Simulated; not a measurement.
# Timings for GeSiH5SF: r²SCAN, CCSD(T) and more

GeSiH5SF (SMILES [F][GeH]([SiH3])[SH]) has 9 atoms, and is taken here as neutral and with spin multiplicity 1. A run at the CCSD(T)/def2-SVP level (107 basis functions) needed 7.2 s, on 2 threads of an Intel Xeon 6975P-C (Granite Rapids).

Neighbour distances include: Ge–S 2.24 Å, Ge–Si 2.40 Å, Ge–F 1.76 Å, Ge–H 1.54 Å. Single points, computed with an electronic-structure code. Each run used 2 threads of an Intel Xeon 6975P-C (Granite Rapids).

| Method | Basis | Energy (hartree) | Correlation energy (hartree) | Wall time | Notes |
| --- | --- | --- | --- | --- | --- |
| MP2 | def2-TZVPP (233 functions) | −2865.12646 | −0.80921 | 5.7 s | 20 frozen orbitals |
| CCSD(T) | def2-SVP (107 functions) | −2864.38440 | −0.70613 | 7.2 s | 20 frozen orbitals |

No ratio is drawn from the two times, since the runs differ in settings.

Another geometry was used too. Neighbour distances include: Ge–S 2.23 Å, Ge–Si 2.39 Å, Ge–F 1.80 Å, Ge–H 1.53 Å. Single point, computed with an electronic-structure code. Settings: def2-SVP (107 functions); no search from other starts. r²SCAN-D4 took 1.6 s on 2 threads of an Intel Xeon 6975P-C (Granite Rapids). Result: energy −2866.93332 hartree, HOMO–LUMO gap 5.32 eV.

The CCSD(T)/def2-SVP run was launched with `dft run input.yaml --threads 2 --pin off --max-ram 5220MiB --events-out events.jsonl --progress --plain --runs-dir runs`.

Each time is the wall time of a single run on a host shared with other jobs, which makes it rough. The program was a development build of December 2026, and later builds may differ in speed. Unless noted, its times include a search for a lower state from other starts. The results hold for the settings shown, and need not be converged.
